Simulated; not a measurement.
Ga3H7O8 at 3 levels of theory: results, times and hardware

Ga3H7O8 has 18 atoms, and is taken here with a charge of −1 and with spin multiplicity 2. A run at the PBE0-D4/def2-SVP level (243 basis functions) finished in 21 s, on 4 threads of an Arm Neoverse V1.

Neighbour distances: Ga–Ga 2.86 to 2.89 Å, Ga–O 1.79 to 2.04 Å, O–H 0.97 to 0.99 Å. Single points, run with an electronic-structure code. Settings: def2-SVP (243 functions); unrestricted; no search from other starts. Each run used 4 threads of an Arm Neoverse V1.

Method      Energy (hartree)  Wall time  Notes
PBE-D4      −6378.24981       12 s       started from an earlier run
PBE0-D4     −6378.34953       21 s
r²SCANh-D4  −6379.35339       33 s       started from an earlier run

No ratio to PBE-D4 is drawn for PBE0-D4 or r²SCANh-D4, because of different settings or a start from an earlier run. The highest filled level lies above zero in at least one run, where the extra charge is then held only by the finite basis.

The PBE0-D4 run was launched with:
    dft run in.yaml --threads 4 --pin off --events-out ev --progress --plain --max-ram 6963MiB

Each time is the wall time of a single run on a shared host, where other jobs can slow it. The times of the program are those of a development build of December 2026. The results hold for the settings shown, and need not be converged.
